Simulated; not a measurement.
# CH8GeOSi2: results and run times by method

CH8GeOSi2 (SMILES [SiH3][SiH]1O[CH2][GeH2]1) has 13 atoms, and is taken here as neutral and with spin multiplicity 1. A run at the CCSD(T)/def2-SVP level (136 basis functions) needed 16 s, on 4 threads of an Arm Neoverse V1.

Neighbour distances include: Ge–Si 2.40 Å, Ge–C 2.03 Å, Si–Si 2.36 Å, Si–O 1.70 Å. Single points, run with an electronic-structure code. Each run used 4 threads of an Arm Neoverse V1.

| Method | Basis | Energy (hartree) | Correlation energy (hartree) | Wall time | Notes |
| --- | --- | --- | --- | --- | --- |
| MP2 | def2-TZVPP (306 functions) | −2771.59108 | −0.90863 | 6.9 s | 21 frozen orbitals |
| CCSD(T) | def2-SVP (136 functions) | −2770.89946 | −0.82962 | 16 s | 21 frozen orbitals |

No cost ratio is given, since the runs differ in settings.

Another geometry was used too. Neighbour distances include: Ge–Si 2.40 Å, Ge–C 2.01 Å, Si–Si 2.31 Å, Si–O 1.63 Å. Single point, computed with an electronic-structure code. Settings: def2-SVP (136 functions); no search from other starts. r²SCAN-D4 took 1.9 s on 4 threads of an Arm Neoverse V1. Result: energy −2773.45713 hartree.

The CCSD(T)/def2-SVP run was launched with `dft run input.yaml --threads 4 --pin off --max-ram 7830MiB --events-out events.jsonl --progress --plain --runs-dir runs`.

Times are wall-clock times, each measured once on a shared host, where other jobs can slow it. The program was a development build of December 2026, and later builds may differ in speed. Unless noted, its times include a search for a lower state from other starts. Results belong to these settings; their convergence is not shown here.
